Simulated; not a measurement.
CH6GeSSi: results and run times by method

CH6GeSSi (SMILES C1[SiH2][GeH2][S]1) has 10 atoms, and is taken here as neutral and with spin multiplicity 1. A run at the CCSD(T)/def2-TZVPP level (247 basis functions) needed 2.4 min, on 4 threads of an Arm Neoverse V2. Every run below took under five minutes.

Neighbour distances include: Ge–S 2.26 Å, Ge–Si 2.37 Å, C–S 1.84 Å, Si–C 1.89 Å. Single points, computed with an electronic-structure code. Hardware for each run: 4 threads of an Arm Neoverse V2.

Method     Basis                       Energy (hartree)  Correlation energy (hartree)  HOMO–LUMO gap (eV)  Dipole (D)  Wall time  Notes
PBE-D4     def2-TZVPP (247 functions)  −2805.76428       –                             4.05                1.53        2.6 s      also forces
r²SCAN-D4  def2-TZVPP (247 functions)  −2806.36552       –                             4.55                1.67        5.5 s      also forces
PBE0-D4    def2-TZVPP (247 functions)  −2805.88846       –                             6.06                –           3.7 s
ωB97M-V    def2-TZVPP (247 functions)  −2806.26022       –                             9.90                1.72        13 s       also forces
ωB97X-V    def2-TZVPP (247 functions)  −2806.14462       –                             10.33               –           8.5 s
B2PLYP     def2-TZVPP (247 functions)  −2805.79046       –                             –                   –           6.5 s      20 frozen orbitals
MP2        def2-QZVPP (466 functions)  −2804.32484       −1.02450                      –                   –           22 s       20 frozen orbitals
CCSD(T)    def2-TZVPP (247 functions)  −2804.04228       −0.80560                      –                   –           2.4 min    20 frozen orbitals

On like hardware and at like settings, r²SCAN-D4/def2-TZVPP took about 2.2 times as long as PBE-D4/def2-TZVPP, and ωB97M-V/def2-TZVPP about 5.1 times. No ratio to PBE-D4/def2-TZVPP is drawn for the other higher levels, since the runs differ in settings.

The CCSD(T)/def2-TZVPP run was launched with:
    dft run in.yaml --threads 4 --pin off --events-out ev --progress --plain --max-ram 10444MiB

Each time is the wall time of a single run on a shared host, where other jobs can slow it. The program was a development build of December 2026, and later builds may differ in speed. Unless noted, its times include a search for a lower state from other starts. Results belong to these settings; their convergence is not shown here.
